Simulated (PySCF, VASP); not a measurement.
# How long does G₀W₀@PBE0 take for CH2ClN?

The system is CH2ClN in a periodic box. A run at the G₀W₀@PBE0 level (5 atoms, 1×1×1 k mesh) took 16 s in PySCF, on 2 threads of an Intel Xeon at 2.7 GHz, building on an earlier run.

Cell: 5 atoms, edges of 12.000, 11.000 and 11.000 Å, angles of 90°. Single points, run with PySCF 2.14.0. Settings: Gaussian basis 6-31g* (all-electron); a 1×1×1 k mesh; no spin polarisation; integrals read from an earlier run. Each one ran with 2 threads of an Intel Xeon at 2.7 GHz.

| Method | Gap (eV) | Correlation energy (eV/atom) | Wall time | Notes |
| --- | --- | --- | --- | --- |
| RPA@PBE | – | −3.435 | 17 s | 7 frozen bands; time includes a second solve with a finite-size correction |
| G₀W₀@PBE0 | 13.68 | – | 16 s | 7 frozen bands |

No ratio is drawn from the two times, because of a start from an earlier run. The 13.68 eV of G₀W₀@PBE0 is a quasiparticle gap; its starting point has 8.82 eV.

Cell: 5 atoms, edges of 12.000, 11.000 and 11.000 Å, angles of 90°. Its atoms' positions may differ from those above. Single point with forces and stress, run with VASP 6.6.1. Settings: plane waves to 520 eV with PAW (C, Cl, H, N); a 1×1×1 k mesh; no spin polarisation. RPBE result: gap 5.16 eV, largest force 1.310 eV/Å.

The forces show that the atoms are well away from equilibrium.

The G₀W₀@PBE0 run was launched with `OMP_NUM_THREADS=2 python -u run.py > log`.

Each time is the wall time of a single run on a host shared with other jobs, which makes it rough. Gaps lie between the cell's highest filled and lowest empty level on the k mesh. Results belong to these settings; their convergence is not shown here.
